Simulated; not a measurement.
# LiMg2: results and run times by method

The system is a crystal of composition LiMg2. A run at the r²SCAN level (6 atoms, 12×12×4 k mesh) took 1.7 min, on 2 threads of an Arm Neoverse N1. Every run below took under five minutes.

Cell: 6 atoms, space group P-3m1, edges of 3.150, 3.150 and 15.230 Å, angles of 90°, 90° and 120°, 21.81 Å³ per atom. Single points with forces and stress, run with an electronic-structure code. Settings: no spin polarisation.
- PBE (plane waves to 420 eV with PAW; 6×6×2 mesh): 2.2 s on 2 threads of an Intel Xeon Platinum 8488C (Sapphire Rapids); no gap, pressure 0.5 GPa, largest force 0.221 eV/Å
- r²SCAN (plane waves to 500 eV with PAW; 12×12×4 mesh; also Bader charges and fields on a grid): 1.7 min on 2 threads of an Arm Neoverse N1; no gap, pressure 0.2 GPa, largest force 0.011 eV/Å

No cost ratio is given, since the runs differ in hardware and settings.

The r²SCAN run was launched with `dft run input.yaml --threads 2 --pin off --max-ram 4096MiB --backend cpu --events-out ev --progress --plain --runs-dir out`.

Times are wall-clock times, each measured once on a host shared with other jobs, which makes it rough. The program was a development build of December 2026, and later builds may differ in speed. The results hold for the settings shown, and need not be converged.
